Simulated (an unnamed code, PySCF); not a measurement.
# Timings for C4H3FO: r²SCAN, CCSD(T) and more

C4H3FO (SMILES Fc1ccoc1) has 9 atoms, and is taken here as neutral and with spin multiplicity 1. A run at the CCSD(T)/def2-SVP level (99 basis functions) finished in 14 s in the unnamed code, on 2 threads of an Intel Xeon at 2.7 GHz.

Neighbour distances: C–F 1.33 Å, C–O 1.35 to 1.36 Å, C–C 1.37 to 1.43 Å, C–H 1.09 Å. Single points, computed with the unnamed code. Each run used 2 threads of an Intel Xeon at 2.7 GHz.
- MP2 (def2-TZVPP, 228 functions; 6 frozen orbitals): 9.3 s; energy −328.70391 hartree, correlation energy −1.10426 hartree
- CCSD(T) (def2-SVP, 99 functions; 6 frozen orbitals): 14 s; energy −328.15202 hartree, correlation energy −0.93894 hartree

No ratio is drawn from the two times, since the runs differ in settings.

Another geometry was used too. Neighbour distances: C–F 1.35 Å, C–O 1.32 to 1.37 Å, C–C 1.37 Å, C–H 1.08 to 1.13 Å. TDDFT calculation with polarisability, computed with PySCF 2.14.0 (with in-house routines). Settings: def2-SVPD (150 functions); density fitting; B3LYP (5 singlets and 2 triplets). Result: lowest singlet excitation 5.65 eV, HOMO–LUMO gap 5.89 eV.

Another geometry was used too. Neighbour distances: C–F 1.34 Å, C–O 1.34 Å, C–C 1.36 to 1.41 Å, C–H 1.07 Å. Single point, run with the unnamed code. Settings: def2-SVP (99 functions); no search from other starts. r²SCAN-D4 took 2.1 s on 2 threads of an Intel Xeon at 2.7 GHz. Result: energy −328.83639 hartree.

The CCSD(T)/def2-SVP run was launched with `dft run input.yaml --threads 2 --pin off --max-ram 4350MiB --events-out events.jsonl --progress --plain --runs-dir runs`.

Times are wall-clock times, each measured once on a host shared with other jobs, which makes it rough. The times of the unnamed code are those of a development build of December 2026. Unless noted, its times include a search for a lower state from other starts. The results hold for the settings shown, and need not be converged.
